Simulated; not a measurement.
# The cost of calculations on Mg2S3

The system is a crystal of composition Mg2S3. A run at the r²SCAN level (10 atoms, 12×12×2 k mesh) took 46 s, on 1 thread of an Intel Xeon at 2.7 GHz. Every run below took under a minute.

Cell: 10 atoms, space group P6_3/mmc, edges of 3.859, 3.859 and 15.198 Å, angles of 90°, 90° and 120°, 19.60 Å³ per atom. Single points with forces and stress, computed with an electronic-structure code. Settings: no spin polarisation. Each one ran with 1 thread of an Intel Xeon at 2.7 GHz.

| Method | Basis | k mesh | Gap (eV) | Pressure (GPa) | Largest force (eV/Å) | Wall time |
| --- | --- | --- | --- | --- | --- | --- |
| PBE | PAW, 420 eV | 6×6×1 | 1.30 | 0.0 | 0.008 | 4.3 s |
| r²SCAN | PAW, 500 eV | 12×12×2 | 1.78 | −1.3 | 0.196 | 46 s |

No ratio is drawn from the two times, since the runs differ in settings.

The r²SCAN run was launched with `dft run input.yaml --threads 1 --pin off --max-ram 2560MiB --backend cpu --events-out ev --progress --plain --runs-dir out`.

Times are wall-clock times, each measured once on a shared host, where other jobs can slow it. The times of the program are those of a development build of December 2026. Gaps are read on the k mesh, which can miss the band edges. Results belong to these settings; their convergence is not shown here.
